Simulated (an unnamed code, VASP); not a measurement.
# The cost of calculations on Nb20

The system is an interface cell of composition Nb20. A relaxation of the atoms and part of the cell at the r²SCAN+rVV10 level (20 atoms, 10×8×5 k mesh) took 9.1 min in the unnamed code, on 4 threads of an Intel Xeon 6975P-C (Granite Rapids).

Starting cell: 20 atoms, edges of 4.661, 5.465 and 14.115 Å, angles of 90°. Relaxation of the atoms and part of the cell, computed with the unnamed code. Further output: fields on a grid. Settings: plane waves to 500 eV with PAW (an earlier set); a 10×8×5 k mesh; no spin polarisation. r²SCAN+rVV10 took 9.1 min on 4 threads of an Intel Xeon 6975P-C (Granite Rapids). Result: no gap.

Another structure of this composition: 20 atoms, edges of 4.683, 5.491 and 16.016 Å, angles of 90°. Single point with forces and stress, run with VASP 6.6.1. Settings: plane waves to 400 eV with PAW (Nb_sv); an 8×8×4 k mesh; no spin polarisation; PBE. Result: no gap, largest force 0.008 eV/Å.

The r²SCAN+rVV10 run was launched with `dft run input.yaml --threads 4 --pin off --max-ram 10240MiB --backend cpu --events-out ev --progress --plain --runs-dir out`.

Each time is the wall time of a single run on a shared host, where other jobs can slow it. The times of the unnamed code are those of a development build of December 2026. Results belong to these settings; their convergence is not shown here.
